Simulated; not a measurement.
# C6H15AlO2 at 11 levels of theory: results, times and hardware

C6H15AlO2 (SMILES CC(C)[O][AlH][O]C(C)C) has 24 atoms, and is taken here as neutral and with spin multiplicity 1. A run at the CCSD(T)/def2-TZVPP level (500 basis functions) finished in 63 s, on one NVIDIA H100 GPU and 4 threads of an AMD EPYC 7R13 (Zen 3). Every run below took under five minutes.

Neighbour distances include: Al–O 1.68 Å, C–O 1.41 Å, C–C 1.52 Å, Al–H 1.57 Å. Single points, computed with an electronic-structure code. Each one ran with one NVIDIA H100 GPU and 4 threads of an AMD EPYC 7R13 (Zen 3).

| Method | Basis | Energy (hartree) | Correlation energy (hartree) | HOMO–LUMO gap (eV) | Dipole (D) | Wall time | Notes |
| --- | --- | --- | --- | --- | --- | --- | --- |
| LDA | def2-TZVPP (500 functions) | −626.43152 | – | 5.44 | – | 3.7 s |  |
| BLYP-D4 | def2-TZVPP (500 functions) | −630.68900 | – | 5.53 | – | 6.0 s |  |
| B97M-V | def2-TZVPP (500 functions) | −630.72515 | – | 6.07 | – | 8.0 s |  |
| r²SCAN-D4 | def2-TZVPP (500 functions) | −630.57109 | – | 6.21 | 1.96 | 8.0 s | also forces |
| HSE06-D4 | def2-TZVPP (500 functions) | −630.22889 | – | 7.02 | – | 7.0 s |  |
| PBE0-D4 | def2-TZVPP (500 functions) | −630.25821 | – | 7.79 | – | 5.5 s |  |
| ωB97X-V | def2-TZVPP (500 functions) | −630.66394 | – | 12.09 | – | 10 s |  |
| B2PLYP | def2-TZVPP (500 functions) | −630.37481 | – | – | – | 7.0 s | 13 frozen orbitals |
| MP2 | def2-QZVPP (976 functions) | −629.59673 | −1.71094 | – | – | 12 s | 13 frozen orbitals |
| RPA@PBE | def2-TZVPP (500 functions) | −630.39967 | −2.63829 | – | – | 7.0 s | 13 frozen orbitals |
| CCSD(T) | def2-TZVPP (500 functions) | −629.60202 | −1.74219 | – | – | 63 s | 13 frozen orbitals |

No ratio to LDA/def2-TZVPP is drawn for the higher levels, because of different settings or a GPU on a shared host.

The CCSD(T)/def2-TZVPP run was launched with `dft run in.yaml --threads 4 --pin off --events-out ev --progress --plain --max-ram 46080MiB --backend cuda --devices 0, --max-vram 37GiB`.

Each time is the wall time of a single run on a host shared with other jobs, which makes it rough. Other jobs may have used the GPU too. The program was a development build of December 2026, and later builds may differ in speed. Unless noted, its times include a search for a lower state from other starts. Results belong to these settings; their convergence is not shown here.
